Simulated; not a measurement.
# CH4AlBO: results and run times by method

CH4AlBO has 8 atoms, and is taken here as neutral and with spin multiplicity 1. A run at the CCSD(T)/def2-TZVPP level (191 basis functions) took 40 s, on 2 threads of an Arm Neoverse V2. Every run below took under a minute.

Neighbour distances include: Al–B 2.10 Å, C–O 1.47 Å, B–O 1.34 Å, B–C 1.53 Å. Single points, computed with an electronic-structure code. Settings: def2-TZVPP (191 functions). Hardware for each run: 2 threads of an Arm Neoverse V2.

| Method | Energy (hartree) | Correlation energy (hartree) | HOMO–LUMO gap (eV) | Wall time | Notes |
| --- | --- | --- | --- | --- | --- |
| PBE-D4 | −382.72685 | – | – | 1.6 s |  |
| r²SCAN-D4 | −382.92843 | – | – | 4.0 s |  |
| B3LYP-D4 | −383.07517 | – | – | 2.8 s |  |
| PBE0-D4 | −382.75756 | – | 5.57 | 2.4 s |  |
| ωB97M-V | −382.96196 | – | – | 8.0 s |  |
| CCSD(T) | −382.31105 | −0.62764 | – | 40 s | 8 frozen orbitals |

At the same numerical settings on the same kind of machine, r²SCAN-D4 took about 2.4 times as long as PBE-D4, ωB97M-V about 4.9 times and CCSD(T) about 24 times.

The CCSD(T) run was launched with `dft run in.yaml --threads 2 --pin off --events-out ev --progress --plain --max-ram 4352MiB`.

Times are wall-clock times, each measured once on a host shared with other jobs, which makes it rough. The times of the program are those of a development build of December 2026. Unless noted, its times include a search for a lower state from other starts. Results belong to these settings; their convergence is not shown here.
